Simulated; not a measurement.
# What PBE and CCSD(T) cost for H2TeS2

H2TeS2 has 5 atoms, and is taken here as neutral and with spin multiplicity 1. A run at the CCSD(T)/def2-TZVPP level (162 basis functions) finished in 18 s, on 2 threads of an Arm Neoverse V2.

Neighbour distances: Te–S 2.38 Å, S–H 1.34 Å. Single points, computed with an electronic-structure code. Settings: def2-TZVPP (162 functions); core potential. Each run used 2 threads of an Arm Neoverse V2.
- PBE-D4: 1.6 s; energy −1065.33351 hartree
- r²SCAN-D4: 4.0 s; energy −1065.72434 hartree
- B3LYP-D4: 2.2 s; energy −1065.80695 hartree
- PBE0-D4: 2.8 s; energy −1065.41083 hartree, HOMO–LUMO gap 5.01 eV
- ωB97M-V: 9.0 s; energy −1065.59508 hartree
- CCSD(T) (14 frozen orbitals): 18 s; energy −1064.14047 hartree, correlation energy −0.85719 hartree

With matching settings and hardware, r²SCAN-D4 took about 2.6 times as long as PBE-D4, ωB97M-V about 5.8 times and CCSD(T) about 11 times.

The CCSD(T) run was launched with `dft run in.yaml --threads 2 --pin off --events-out ev --progress --plain --max-ram 4352MiB`.

Each time is the wall time of a single run on a host shared with other jobs, which makes it rough. The program was a development build of December 2026, and later builds may differ in speed. Unless noted, its times include a search for a lower state from other starts. Results belong to these settings; their convergence is not shown here.
